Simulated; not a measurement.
What PBE and HSE06 cost for Li7ScNb8O24

The system is a supercell of composition Li7ScNb8O24. A run at the HSE06 level (40 atoms, 1×1×1 shifted k mesh) needed 1.7 min, on 8 threads of an Intel Xeon Platinum 8375C (Ice Lake), building on an earlier run.

Cell: 40 atoms, edges of 5.550, 11.101 and 11.101 Å, angles of 55.7°, 10.90 Å³ per atom. Single points with forces, computed with an electronic-structure code. Settings: a 1×1×1 shifted k mesh; spin-polarised; total moment held. Hardware for each run: 8 threads of an Intel Xeon Platinum 8375C (Ice Lake).

Method  Basis                         Gap (eV)  Largest force (eV/Å)  Net moment (μB)  Wall time  Notes
PBE     PAW (an earlier set), 550 eV  0.24      0.015                 2.00             9.7 s
r²SCAN  PAW (an earlier set), 500 eV  0.29      0.153                 2.00             29 s
HSE06   PAW (an earlier set), 420 eV  0.72      0.683                 2.00             1.7 min    started from an earlier run; also populations, field gradients and analysis of states

No ratio to PBE is drawn for r²SCAN or HSE06, since the runs differ in settings. At one k point in this cell, the results of HSE06 may be off.

The HSE06 run was launched with:
    dft run input.yaml --threads 8 --pin off --max-ram 18841MiB --backend cpu --events-out ev --progress --plain --runs-dir out

Times are wall-clock times, each measured once on a host shared with other jobs, which makes it rough. The times of the program are those of a development build of December 2026. With spin, its times can include a search for a lower state. Gaps lie between the cell's highest filled and lowest empty level on the k mesh. The 1×1×1 mesh is coarse, and a denser one would cost more. The results hold for the settings shown, and need not be converged.
